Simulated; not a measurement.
Sn4O6: results and run times by method

Sn4O6 has 10 atoms, and is taken here as neutral and with spin multiplicity 3, which need not be its ground state. A run at the PBE0-D4/def2-TZVP level (386 basis functions) needed 64 s, on 4 threads of an Intel Xeon at 2.6 GHz.

Neighbour distances: Sn–Sn 3.29 to 3.42 Å, Sn–O 2.13 to 2.35 Å, O–O 1.32 to 1.48 Å. Single points, computed with an electronic-structure code. Settings: def2-TZVP (386 functions); unrestricted; no search from other starts; core potential. Each one ran with 4 threads of an Intel Xeon at 2.6 GHz.

Method     Energy (hartree)  Wall time  Notes
PBE-D4     −1308.38968       17 s       started from an earlier run
r²SCAN-D4  −1308.91689       36 s       started from an earlier run
PBE0-D4    −1308.33803       64 s

No ratio to PBE-D4 is drawn for r²SCAN-D4 or PBE0-D4, because of different settings or a start from an earlier run.

The PBE0-D4 run was launched with:
    dft run in.yaml --threads 4 --pin off --events-out ev --progress --plain --max-ram 6963MiB

Each time is the wall time of a single run on a host shared with other jobs, which makes it rough. The times of the program are those of a development build of December 2026. Results belong to these settings; their convergence is not shown here.
